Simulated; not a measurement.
The cost of calculations on CH2AgSn

CH2AgSn (SMILES [Ag][CH]=[SnH+]) has 5 atoms, and is taken here with a charge of +1 and with spin multiplicity 1. A run at the r²SCAN-D4/def2-SVP level (81 basis functions) took 1.6 s, on 2 threads of an Arm Neoverse V1. Every run below took under ten seconds.

Neighbour distances: Sn–C 2.17 Å, Ag–C 2.15 Å, Sn–H 2.03 Å, C–H 1.12 Å. Single points, computed with an electronic-structure code. Each run used 2 threads of an Arm Neoverse V1.

Method     Basis                    Energy (hartree)  Wall time  Notes
r²SCAN-D4  def2-SVP (81 functions)  −400.22361        1.6 s      no search from other starts; core potential
HF         STO-3G (61 functions)    −11148.01660      1.9 s

No cost ratio is given, since the runs differ in settings.

The r²SCAN-D4/def2-SVP run was launched with:
    dft run input.yaml --threads 2 --pin off --max-ram 4350MiB --events-out events.jsonl --progress --plain --runs-dir runs

Times are wall-clock times, each measured once on a shared host, where other jobs can slow it. The times of the program are those of a development build of December 2026. Unless noted, its times include a search for a lower state from other starts. Results belong to these settings; their convergence is not shown here.
